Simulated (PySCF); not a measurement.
# How long does PBE0 take for C3H7AlO3Si?

C3H7AlO3Si (SMILES [SiH3]OC1=C[O][AlH2-][O+]=C1) has 15 atoms, and is taken here as neutral and with spin multiplicity 1. An NMR calculation at the PBE0/pcSseg-1 level (185 basis functions) needed 24 s in PySCF, on 1 thread of an Arm Neoverse V1.

Neighbour distances include: Si–O 1.68 Å, Al–O 1.86 to 1.87 Å, C–O 1.26 to 1.36 Å, C–C 1.40 Å. NMR calculations, computed with PySCF 2.14.0 (with in-house routines). Settings: pcSseg-1 (185 functions); density fitting. Each run used 1 thread of an Arm Neoverse V1.
- KT2: 37 s; mean C shielding 26.4 ppm, mean H shielding 25.40 ppm, HOMO–LUMO gap 2.42 eV
- PBE0 (continuum solvent, dichloromethane): 24 s; mean C shielding 14.4 ppm, mean H shielding 25.56 ppm, HOMO–LUMO gap 4.38 eV

No cost ratio is given, since the runs differ in settings.

Each time is the wall time of a single run on a host shared with other jobs, which makes it rough. The results hold for the settings shown, and need not be converged.
